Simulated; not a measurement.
# Timings for CCl3NOSn: B97 and PBE0-DH

CCl3NOSn has 7 atoms, and is taken here with a charge of +1 and with spin multiplicity 2. A run at the PBE0-DH/def2-mTZVPP level (184 basis functions) took 17 s, on 4 threads of an Intel Xeon Platinum 8488C (Sapphire Rapids). Every run below took under five minutes.

Neighbour distances: Sn–Cl 2.28 to 2.29 Å, Sn–N 1.98 Å, C–O 1.16 Å, C–N 1.21 Å. Single point, computed with an electronic-structure code. Settings: def2-mTZVPP (184 functions); unrestricted; core potential. PBE0-DH (22 frozen orbitals) took 17 s on 4 threads of an Intel Xeon Platinum 8488C (Sapphire Rapids). Result: energy −1762.01075 hartree.

Another geometry was used too. Neighbour distances: Sn–Cl 2.24 to 2.33 Å, Sn–N 1.98 Å, C–O 1.17 Å, C–N 1.19 Å. The geometry need not be a minimum. Single point with forces, computed with an electronic-structure code. Settings: def2-TZVPP (269 functions); unrestricted; core potential. B97 took 4.5 min on 4 threads of an Intel Xeon Platinum 8488C (Sapphire Rapids). Result: energy −1762.63254 hartree.

The PBE0-DH/def2-mTZVPP run was launched with `dft run in.yaml --threads 4 --pin off --events-out ev --progress --plain --max-ram 11315MiB`.

Each time is the wall time of a single run on a shared host, where other jobs can slow it. The times of the program are those of a development build of December 2026. Unless noted, its times include a search for a lower state from other starts. Results belong to these settings; their convergence is not shown here.
